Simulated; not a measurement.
# How long does HSE06 take for CaGa47O72?

The system is a supercell of composition CaGa47O72 with a charge of −1 per cell. A relaxation of the atoms at the HSE06 level (120 atoms, 1×1×1 shifted k mesh) finished in 2.2 min, on one NVIDIA GB300 GPU and 8 threads of an Arm Neoverse V2. Every run below took under five minutes.

Starting cell: 120 atoms, edges of 12.277, 9.142 and 11.621 Å, angles of 90°, 103.7° and 90°, 10.56 Å³ per atom. Relaxation of the atoms, run with an electronic-structure code. Further output: populations and analysis of states. Settings: plane waves to 420 eV with PAW; a 1×1×1 shifted k mesh; no spin polarisation; symmetry off. HSE06 took 2.2 min on one NVIDIA GB300 GPU and 8 threads of an Arm Neoverse V2. Result: gap 4.88 eV.

Starting cell: 120 atoms, edges of 12.277, 9.142 and 11.621 Å, angles of 90°, 103.7° and 90°, 10.56 Å³ per atom. Its atoms' positions may differ from those above. Relaxation of the atoms, computed with an electronic-structure code. Further output: populations. Settings: plane waves to 420 eV with PAW; a 1×1×1 shifted k mesh; no spin polarisation; symmetry off. PBEsol took 12 s on one NVIDIA GB300 GPU and 8 threads of an Arm Neoverse V2. Result: gap 3.01 eV.

The HSE06 run was launched with `dft run in.yaml --threads 8 --pin off --max-ram 118750MiB --runs-dir r --events-out ev --progress --plain --backend cuda --devices 0,`.

Each time is the wall time of a single run on a shared host, where other jobs can slow it. Other jobs may have used the GPU too. The program was a development build of December 2026, and later builds may differ in speed. Gaps lie between the cell's highest filled and lowest empty level on the k mesh. The results hold for the settings shown, and need not be converged.
